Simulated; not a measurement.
# Timings for C3H5ClSn: PBE, CCSD(T) and more

C3H5ClSn has 10 atoms, and is taken here as neutral and with spin multiplicity 1. A run at the CCSD(T)/def2-TZVPP level (255 basis functions) finished in 4.2 min, on 4 threads of an Arm Neoverse V1. Every run below took under five minutes.

Neighbour distances include: Sn–Cl 2.40 Å, Sn–C 2.68 Å, C–C 1.29 to 1.32 Å, Sn–H 1.78 Å. Single points, run with an electronic-structure code. Settings: core potential. Hardware for each run: 4 threads of an Arm Neoverse V1.

| Method | Basis | Energy (hartree) | Correlation energy (hartree) | HOMO–LUMO gap (eV) | Dipole (D) | Wall time | Notes |
| --- | --- | --- | --- | --- | --- | --- | --- |
| PBE-D4 | def2-TZVPP (255 functions) | −791.52441 | – | 2.84 | 3.61 | 3.0 s | also forces |
| r²SCAN-D4 | def2-TZVPP (255 functions) | −791.84383 | – | 3.21 | 3.77 | 6.0 s | also forces |
| B3LYP-D4 | def2-TZVPP (255 functions) | −791.97858 | – | 4.24 | 3.76 | 6.0 s | also forces |
| PBE0-D4 | def2-TZVPP (255 functions) | −791.57685 | – | 4.59 | – | 3.6 s |  |
| ωB97X-V | def2-TZVPP (255 functions) | −791.73416 | – | 8.66 | – | 9.5 s |  |
| B2PLYP | def2-TZVPP (255 functions) | −791.41490 | – | – | – | 7.0 s | 12 frozen orbitals |
| MP2 | def2-QZVPP (473 functions) | −790.66880 | −1.25149 | – | – | 25 s | 12 frozen orbitals |
| CCSD(T) | def2-TZVPP (255 functions) | −790.46434 | −1.06686 | – | – | 4.2 min | 12 frozen orbitals |

At the same numerical settings on the same kind of machine, r²SCAN-D4/def2-TZVPP took about 2.0 times as long as PBE-D4/def2-TZVPP, and B3LYP-D4/def2-TZVPP about 2.0 times. No ratio to PBE-D4/def2-TZVPP is drawn for the other higher levels, since the runs differ in settings.

The CCSD(T)/def2-TZVPP run was launched with `dft run in.yaml --threads 4 --pin off --events-out ev --progress --plain --max-ram 10444MiB`.

Each time is the wall time of a single run on a host shared with other jobs, which makes it rough. The program was a development build of December 2026, and later builds may differ in speed. Unless noted, its times include a search for a lower state from other starts. Results belong to these settings; their convergence is not shown here.
